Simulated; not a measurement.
# CH3Cl2OSc: results and run times by method

CH3Cl2OSc has 8 atoms, and is taken here as neutral and with spin multiplicity 1. A run at the r²SCAN-D4/def2-SVP level (110 basis functions) took 2.9 s, on 2 threads of an Arm Neoverse V1. Every run below took under ten seconds.

Neighbour distances include: Sc–Cl 2.58 to 2.83 Å, Sc–O 2.05 Å, Sc–C 2.78 Å, C–Cl 2.03 Å. Single points, run with an electronic-structure code. Each one ran with 2 threads of an Arm Neoverse V1.

| Method | Basis | Energy (hartree) | HOMO–LUMO gap (eV) | Wall time | Notes |
| --- | --- | --- | --- | --- | --- |
| r²SCAN-D4 | def2-SVP (110 functions) | −1795.58927 | 3.18 | 2.9 s | no search from other starts |
| HF | STO-3G (49 functions) | −1774.35403 | – | 0.32 s |  |

No cost ratio is given, since the runs differ in settings.

The r²SCAN-D4/def2-SVP run was launched with `dft run input.yaml --threads 2 --pin off --max-ram 5220MiB --events-out events.jsonl --progress --plain --runs-dir runs`.

Times are wall-clock times, each measured once on a host shared with other jobs, which makes it rough. The times of the program are those of a development build of December 2026. Unless noted, its times include a search for a lower state from other starts. Results belong to these settings; their convergence is not shown here.
